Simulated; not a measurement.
# The cost of calculations on C4H10Si2

C4H10Si2 (SMILES C=C([SiH3])C(=C)[SiH3]) has 16 atoms, and is taken here as neutral and with spin multiplicity 1. A run at the r²SCAN-D4/def2-SVP level (142 basis functions) took 1.8 s, on 2 threads of an Intel Xeon 6975P-C (Granite Rapids). Every run below took under ten seconds.

Neighbour distances: Si–C 1.89 Å, C–C 1.33 to 1.47 Å, Si–H 1.46 to 1.47 Å, C–H 1.08 Å. Single points, computed with an electronic-structure code. Hardware for each run: 2 threads of an Intel Xeon 6975P-C (Granite Rapids).

| Method | Basis | Energy (hartree) | HOMO–LUMO gap (eV) | Wall time | Notes |
| --- | --- | --- | --- | --- | --- |
| r²SCAN-D4 | def2-SVP (142 functions) | −736.91149 | 5.27 | 1.8 s | no search from other starts |
| HF | STO-3G (48 functions) | −726.57859 | – | 0.22 s |  |

No cost ratio is given, since the runs differ in settings.

The r²SCAN-D4/def2-SVP run was launched with `dft run input.yaml --threads 2 --pin off --max-ram 5220MiB --events-out events.jsonl --progress --plain --runs-dir runs`.

Each time is the wall time of a single run on a host shared with other jobs, which makes it rough. The times of the program are those of a development build of December 2026. Unless noted, its times include a search for a lower state from other starts. Results belong to these settings; their convergence is not shown here.
